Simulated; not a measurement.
# C5ClMnO5: results and run times by method

C5ClMnO5 (SMILES [O+]#[C][Mn-5]([Cl])([C]#[O+])([C]#[O+])([C]#[O+])[C]#[O+]) has 12 atoms, and is taken here as neutral and with spin multiplicity 1. A run at the CCSD(T)/def2-TZVPP level (416 basis functions) needed 44 s, on one NVIDIA H100 GPU and 4 threads of an AMD EPYC 7R13 (Zen 3). Every run below took under a minute.

Neighbour distances: Mn–Cl 2.35 Å, Mn–C 1.81 to 1.86 Å, C–O 1.13 to 1.14 Å. Single points, computed with an electronic-structure code. Each one ran with one NVIDIA H100 GPU and 4 threads of an AMD EPYC 7R13 (Zen 3).

| Method | Basis | Energy (hartree) | Correlation energy (hartree) | HOMO–LUMO gap (eV) | Dipole (D) | Wall time | Notes |
| --- | --- | --- | --- | --- | --- | --- | --- |
| LDA | def2-TZVPP (416 functions) | −2170.11650 | – | 2.90 | – | 2.2 s |  |
| BLYP-D4 | def2-TZVPP (416 functions) | −2178.29949 | – | 2.98 | – | 2.1 s |  |
| B97M-V | def2-TZVPP (416 functions) | −2177.76203 | – | 3.62 | – | 3.5 s |  |
| r²SCAN-D4 | def2-TZVPP (416 functions) | −2177.94292 | – | 3.41 | 2.89 | 3.3 s | also forces |
| HF | cc-pVTZ (402 functions) | −2173.13310 | – | – | 5.01 | 5.5 s | also forces |
| HSE06-D4 | def2-TZVPP (416 functions) | −2177.19766 | – | 4.59 | – | 3.2 s |  |
| PBE0-D4 | def2-TZVPP (416 functions) | −2177.23848 | – | 5.37 | – | 2.3 s |  |
| r²SCANh-D4 | def2-TZVPP (416 functions) | −2177.85937 | – | 4.31 | – | 2.7 s |  |
| B2PLYP | def2-TZVPP (416 functions) | −2177.61250 | – | – | – | 6.0 s | 20 frozen orbitals |
| MP2 | def2-QZVPP (740 functions) | −2176.24549 | −3.05941 | – | – | 8.0 s | 20 frozen orbitals |
| RPA@PBE | def2-TZVPP (416 functions) | −2177.04061 | −4.18112 | – | – | 7.0 s | 20 frozen orbitals |
| CCSD(T) | def2-TZVPP (416 functions) | −2176.03796 | −2.90905 | – | – | 44 s | 20 frozen orbitals |

No ratio to LDA/def2-TZVPP is drawn for the higher levels, because of different settings or a GPU on a shared host.

The CCSD(T)/def2-TZVPP run was launched with `dft run in.yaml --threads 4 --pin off --events-out ev --progress --plain --max-ram 46080MiB --backend cuda --devices 0, --max-vram 37GiB`.

Each time is the wall time of a single run on a host shared with other jobs, which makes it rough. Other jobs may have used the GPU too. The times of the program are those of a development build of December 2026. Unless noted, its times include a search for a lower state from other starts. The results hold for the settings shown, and need not be converged.
